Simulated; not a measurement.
# Timings for CH6BS: PBE, CCSD(T) and more

CH6BS (SMILES BC[SH2+]) has 9 atoms, and is taken here with a charge of +1 and with spin multiplicity 1. A run at the CCSD(T)/def2-TZVPP level (188 basis functions) took 27 s, on 2 threads of an Arm Neoverse V2. Every run below took under a minute.

Neighbour distances include: C–S 1.81 Å, B–C 1.59 Å, S–H 1.36 Å, C–H 1.09 Å. Single points, run with an electronic-structure code. Settings: def2-TZVPP (188 functions). Each run used 2 threads of an Arm Neoverse V2.
- PBE-D4: 1.6 s; energy −464.18773 hartree
- r²SCAN-D4: 2.9 s; energy −464.39100 hartree
- B3LYP-D4: 2.2 s; energy −464.50130 hartree
- PBE0-D4: 2.2 s; energy −464.23902 hartree, HOMO–LUMO gap 7.48 eV
- ωB97M-V: 7.0 s; energy −464.39116 hartree
- CCSD(T) (7 frozen orbitals): 27 s; energy −463.83072 hartree, correlation energy −0.51727 hartree

At the same numerical settings on the same kind of machine, r²SCAN-D4 took about 1.8 times as long as PBE-D4, ωB97M-V about 4.4 times and CCSD(T) about 17 times.

The CCSD(T) run was launched with `dft run in.yaml --threads 2 --pin off --events-out ev --progress --plain --max-ram 4352MiB`.

Times are wall-clock times, each measured once on a shared host, where other jobs can slow it. The times of the program are those of a development build of December 2026. Unless noted, its times include a search for a lower state from other starts. The results hold for the settings shown, and need not be converged.
